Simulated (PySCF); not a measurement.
# C2N2Nd at 2 levels of theory: results, times and hardware

C2N2Nd has 5 atoms, and is taken here as neutral and with spin multiplicity 1. A run at the ωB97X level (87 basis functions) needed 4.7 s in PySCF, on 2 threads of an Arm Neoverse V1, building on an earlier run. Every run below took under ten seconds.

Neighbour distances: Nd–C 2.56 Å, C–N 1.17 Å. Single points with forces, run with PySCF 2.14.0. Settings: Nd lcecp-0-SVP with ECP50, C def2-SVP, N def2-SVP (87 functions); density fitting; 4 f electrons in the core, outside the multiplicity; started from an earlier run. Each one ran with 2 threads of an Arm Neoverse V1.

| Method | Energy (hartree) | HOMO–LUMO gap (eV) | Dipole (D) | Wall time |
| --- | --- | --- | --- | --- |
| TPSS | −213.38512 | 3.76 | 7.73 | 5.2 s |
| ωB97X | −213.29631 | 9.97 | 8.20 | 4.7 s |

No ratio is drawn from the two times, because of a start from an earlier run.

The ωB97X run was launched with `OMP_NUM_THREADS=2 python run.py`.

Times are wall-clock times, each measured once on a host shared with other jobs, which makes it rough. The results hold for the settings shown, and need not be converged.
